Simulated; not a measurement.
Timings for BH4SeO: PBE, CCSD(T) and more

BH4SeO (SMILES B[Se][OH2+]) has 7 atoms, and is taken here with a charge of +1 and with spin multiplicity 1. A run at the CCSD(T)/def2-TZVPP level (166 basis functions) needed 32 s, on 2 threads of an AMD EPYC 7R43 (Zen 3). Every run below took under a minute.

Neighbour distances: Se–O 1.98 Å, B–Se 1.87 Å, O–H 0.97 Å, B–H 1.18 to 1.20 Å. Single points, run with an electronic-structure code. Settings: def2-TZVPP (166 functions). Each run used 2 threads of an AMD EPYC 7R43 (Zen 3).

Method     Energy (hartree)  Correlation energy (hartree)  HOMO–LUMO gap (eV)  Wall time  Notes
PBE-D4     −2503.27624       –                             –                   1.2 s
r²SCAN-D4  −2503.68899       –                             –                   2.5 s
B3LYP-D4   −2503.80793       –                             –                   1.8 s
PBE0-D4    −2503.35632       –                             5.20                1.8 s
ωB97M-V    −2503.57814       –                             –                   5.5 s
CCSD(T)    −2502.12382       −0.65597                      –                   32 s       11 frozen orbitals

On like hardware and at like settings, r²SCAN-D4 took about 2.0 times as long as PBE-D4, ωB97M-V about 4.4 times and CCSD(T) about 26 times.

The CCSD(T) run was launched with:
    dft run in.yaml --threads 2 --pin off --events-out ev --progress --plain --max-ram 4352MiB

Each time is the wall time of a single run on a host shared with other jobs, which makes it rough. The program was a development build of December 2026, and later builds may differ in speed. Unless noted, its times include a search for a lower state from other starts. The results hold for the settings shown, and need not be converged.
